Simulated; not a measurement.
# Timings for C4H2F2Sn: HF and r²SCAN

C4H2F2Sn has 9 atoms, and is taken here as neutral and with spin multiplicity 1. A run at the r²SCAN-D4/def2-SVP level (120 basis functions) finished in 2.5 s, on 2 threads of an Arm Neoverse V2.

Neighbour distances: Sn–F 2.09 to 2.10 Å, C–C 1.20 to 1.36 Å, C–H 1.05 to 1.06 Å. No bond of normal length joins C4H2 and SnF2, which come within 2.90 Å. Single points, run with an electronic-structure code. Hardware for each run: 2 threads of an Arm Neoverse V2.
- r²SCAN-D4 (def2-SVP, 120 functions; no search from other starts; core potential): 2.5 s; energy −567.16390 hartree, HOMO–LUMO gap 3.98 eV
- HF (STO-3G, 59 functions): 0.60 s; energy −6309.89703 hartree

No cost ratio is given, since the runs differ in settings.

The r²SCAN-D4/def2-SVP run was launched with `dft run input.yaml --threads 2 --pin off --max-ram 5220MiB --events-out events.jsonl --progress --plain --runs-dir runs`.

Each time is the wall time of a single run on a shared host, where other jobs can slow it. The program was a development build of December 2026, and later builds may differ in speed. Unless noted, its times include a search for a lower state from other starts. Results belong to these settings; their convergence is not shown here.
